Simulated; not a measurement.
CH5AlGe at 6 levels of theory: results, times and hardware

CH5AlGe has 8 atoms, and is taken here as neutral and with spin multiplicity 1. A run at the CCSD(T)/def2-TZVPP level (191 basis functions) took 47 s, on 2 threads of an Intel Xeon Platinum 8259CL (Cascade Lake). Every run below took under a minute.

Neighbour distances include: Al–Ge 2.59 Å, Ge–C 1.89 Å, Al–C 1.79 Å, Ge–H 1.55 to 1.68 Å. Single points, computed with an electronic-structure code. Settings: def2-TZVPP (191 functions). Hardware for each run: 2 threads of an Intel Xeon Platinum 8259CL (Cascade Lake).

Method     Energy (hartree)  Correlation energy (hartree)  HOMO–LUMO gap (eV)  Wall time  Notes
PBE-D4     −2359.97072       –                             –                   2.5 s
r²SCAN-D4  −2360.41802       –                             –                   4.5 s
B3LYP-D4   −2360.56068       –                             –                   3.3 s
PBE0-D4    −2360.05360       –                             4.76                3.8 s
ωB97M-V    −2360.31250       –                             –                   9.5 s
CCSD(T)    −2358.55362       −0.56620                      –                   47 s       15 frozen orbitals

With matching settings and hardware, r²SCAN-D4 took about 1.8 times as long as PBE-D4, ωB97M-V about 3.9 times and CCSD(T) about 19 times.

The CCSD(T) run was launched with:
    dft run in.yaml --threads 2 --pin off --events-out ev --progress --plain --max-ram 4352MiB

Each time is the wall time of a single run on a shared host, where other jobs can slow it. The program was a development build of December 2026, and later builds may differ in speed. Unless noted, its times include a search for a lower state from other starts. The results hold for the settings shown, and need not be converged.
